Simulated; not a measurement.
# The cost of calculations on Be10Te10

The system is a slab of composition Be10Te10. A run at the HSE06 level (20 atoms, 4×3×1 k mesh) finished in 24 s, on one NVIDIA GB300 GPU and 8 threads of an Arm Neoverse V2. Every run below took under a minute.

Cell: 20 atoms, edges of 3.963, 5.605 and 30.834 Å, angles of 90°. Single point with forces, populations and analysis of states, computed with an electronic-structure code. Settings: plane waves to 420 eV with PAW; a 4×3×1 k mesh; no spin polarisation. HSE06 took 24 s on one NVIDIA GB300 GPU and 8 threads of an Arm Neoverse V2. Result: gap 2.29 eV, largest force 0.073 eV/Å.

Starting cell: 20 atoms, edges of 3.963, 5.605 and 30.834 Å, angles of 90°. Its atoms' positions may differ from those above. Relaxation of the atoms, run with an electronic-structure code. Further output: populations. Settings: plane waves to 420 eV with PAW; a 6×4×1 k mesh; no spin polarisation. PBEsol took 9.3 s on one NVIDIA GB300 GPU and 8 threads of an Arm Neoverse V2. Result: gap 1.51 eV.

The HSE06 run was launched with `dft run in.yaml --threads 8 --pin off --max-ram 118750MiB --runs-dir r --events-out ev --progress --plain --backend cuda --devices 0,`.

Each time is the wall time of a single run on a shared host, where other jobs can slow it. Other jobs may have used the GPU too. The program was a development build of December 2026, and later builds may differ in speed. Gaps lie between the cell's highest filled and lowest empty level on the k mesh. Results belong to these settings; their convergence is not shown here.
